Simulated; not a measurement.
# Timings for CLiOS: PBE, CCSD(T) and more

CLiOS (SMILES O=C=S.[Li+]) has 4 atoms, and is taken here with a charge of +1 and with spin multiplicity 1. A run at the CCSD(T)/def2-TZVPPD level (150 basis functions) finished in 5.5 s, on 2 threads of an Arm Neoverse V2. Every run below took under ten seconds.

Neighbour distances: C–S 1.52 Å, C–O 1.18 Å. No bond of normal length joins Li and COS, which come within 2.72 Å. Single points, run with an electronic-structure code. Settings: def2-TZVPPD (150 functions). Each one ran with 2 threads of an Arm Neoverse V2.

| Method | Energy (hartree) | Correlation energy (hartree) | HOMO–LUMO gap (eV) | Wall time | Notes |
| --- | --- | --- | --- | --- | --- |
| PBE-D4 | −518.59881 | – | – | 1.1 s |  |
| r²SCAN-D4 | −518.82380 | – | – | 2.1 s |  |
| B3LYP-D4 | −518.93247 | – | – | 1.6 s |  |
| PBE0-D4 | −518.62333 | – | 6.46 | 1.4 s |  |
| ωB97M-V | −518.84937 | – | – | 4.6 s |  |
| CCSD(T) | −518.21181 | −0.61638 | – | 5.5 s | 7 frozen orbitals |

With matching settings and hardware, r²SCAN-D4 took about 2.0 times as long as PBE-D4, ωB97M-V about 4.1 times and CCSD(T) about 5.0 times.

The CCSD(T) run was launched with `dft run in.yaml --threads 2 --pin off --events-out ev --progress --plain --max-ram 5222MiB`.

Times are wall-clock times, each measured once on a shared host, where other jobs can slow it. The times of the program are those of a development build of December 2026. Unless noted, its times include a search for a lower state from other starts. The results hold for the settings shown, and need not be converged.
